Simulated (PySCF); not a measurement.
# How long does MP2 take for B2H4S2F2?

B2H4S2F2 (SMILES F[BH-]1[SH+][BH-](F)[SH+]1) has 10 atoms, and is taken here as neutral and with spin multiplicity 1. A run at the MP2/3-21G level (70 basis functions) needed 11 s in PySCF, on 1 thread of an Intel Xeon at 2.5 GHz (Skylake/Cascade Lake). Every run below took under five minutes.

Neighbour distances: B–S 2.01 Å, B–F 1.35 Å, S–H 1.34 Å, B–H 1.20 Å. Single points, computed with PySCF 2.14.0. Each run used 1 thread of an Intel Xeon at 2.5 GHz (Skylake/Cascade Lake).

| Method | Basis | Energy (hartree) | Correlation energy (hartree) | HOMO–LUMO gap (eV) | Dipole (D) | Wall time | Notes |
| --- | --- | --- | --- | --- | --- | --- | --- |
| PBE | 6-31G** (112 functions) | −1047.65084 | – | 5.71 | 2.25 | 2.3 min | also forces |
| HF | def2-SVP (112 functions) | −1045.32614 | – | 14.51 | 2.98 | 28 s | also forces |
| B3LYP | 6-31G* (106 functions) | −1048.30991 | – | 7.61 | 2.39 | 1.9 min | Cartesian functions; also forces |
| PBE0 | def2-SVP (112 functions) | −1047.35152 | – | 8.08 | 2.59 | 82 s | also forces |
| B2PLYP | 6-31G (70 functions) | −1047.53045 | – | – | – | 35 s | 14 frozen orbitals |
| MP2 | 3-21G (70 functions) | −1040.93329 | −0.47371 | – | – | 11 s | 14 frozen orbitals; also forces |

At the same numerical settings on the same kind of machine, PBE0/def2-SVP took about 3.0 times as long as HF/def2-SVP. No ratio to HF/def2-SVP is drawn for B3LYP/6-31G*, B2PLYP/6-31G or MP2/3-21G, since the runs differ in settings.

The MP2/3-21G run was launched with `OMP_NUM_THREADS=1 python job.py`.

Times are wall-clock times, each measured once on a host shared with other jobs, which makes it rough. Results belong to these settings; their convergence is not shown here.
